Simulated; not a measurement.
# The cost of calculations on BSiH3ClF

BSiH3ClF has 7 atoms, and is taken here as neutral and with spin multiplicity 1. A run at the CCSD(T)/def2-TZVPP level (188 basis functions) finished in 55 s, on 2 threads of an Arm Neoverse V2. Every run below took under a minute.

Neighbour distances: Si–F 1.63 Å, B–Si 2.02 Å, Cl–H 1.28 Å, B–H 1.20 Å. No bond of normal length joins BSiH2F and HCl, which come within 2.68 Å. Single points, run with an electronic-structure code. Settings: def2-TZVPP (188 functions). Each one ran with 2 threads of an Arm Neoverse V2.

| Method | Energy (hartree) | Correlation energy (hartree) | HOMO–LUMO gap (eV) | Wall time | Notes |
| --- | --- | --- | --- | --- | --- |
| PBE-D4 | −875.75522 | – | – | 2.2 s |  |
| r²SCAN-D4 | −876.10791 | – | – | 4.0 s |  |
| B3LYP-D4 | −876.28308 | – | – | 2.5 s |  |
| PBE0-D4 | −875.82279 | – | 3.35 | 2.7 s |  |
| ωB97M-V | −876.14460 | – | – | 8.5 s |  |
| CCSD(T) | −875.07346 | −0.73034 | – | 55 s | 12 frozen orbitals |

At the same numerical settings on the same kind of machine, r²SCAN-D4 took about 1.8 times as long as PBE-D4, ωB97M-V about 3.9 times and CCSD(T) about 25 times.

The CCSD(T) run was launched with `dft run in.yaml --threads 2 --pin off --events-out ev --progress --plain --max-ram 4352MiB`.

Each time is the wall time of a single run on a host shared with other jobs, which makes it rough. The program was a development build of December 2026, and later builds may differ in speed. Unless noted, its times include a search for a lower state from other starts. Results belong to these settings; their convergence is not shown here.
